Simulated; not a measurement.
# AlSi2NH8O: results and run times by method

AlSi2NH8O (SMILES N[SiH](O)[AlH][SiH3]) has 13 atoms, and is taken here as neutral and with spin multiplicity 1. A geometry optimisation at the B3LYP-D4/cc-pVDZ level (122 basis functions) finished in 2.7 min, on 2 threads of an Intel Xeon at 2.8 GHz (Skylake/Cascade Lake). Every run below took under five minutes.

Neighbour distances at the start include: Al–Si 2.29 to 2.37 Å, Si–O 1.72 Å, Si–N 1.82 Å, Si–H 1.43 to 1.50 Å. Geometry optimisations, computed with an electronic-structure code.
- PBE-D4 (def2-SVP, 122 functions): 50 s on 4 threads of an Arm Neoverse V2; energy −955.31174 hartree, dipole 2.05 D
- B3LYP-D4 (cc-pVDZ, 122 functions): 2.7 min on 2 threads of an Intel Xeon at 2.8 GHz (Skylake/Cascade Lake); energy −956.31955 hartree, dipole 1.41 D
- PBE0-D4 (STO-3G, 45 functions; unrestricted): 50 s on 1 thread of an Intel Xeon Platinum 8259CL (Cascade Lake); energy −944.33842 hartree, dipole 0.99 D

No ratio to PBE-D4/def2-SVP is drawn for B3LYP-D4/cc-pVDZ or PBE0-D4/STO-3G, since the runs differ in hardware and settings.

The B3LYP-D4/cc-pVDZ run was launched with `dft run input.yaml --threads 2 --pin off --max-ram 3072MiB --backend cpu --events-out ev --progress --plain --runs-dir out`.

Times are wall-clock times, each measured once on a host shared with other jobs, which makes it rough. The program was a development build of December 2026, and later builds may differ in speed. Unless noted, its times include a search for a lower state from other starts. The results hold for the settings shown, and need not be converged.
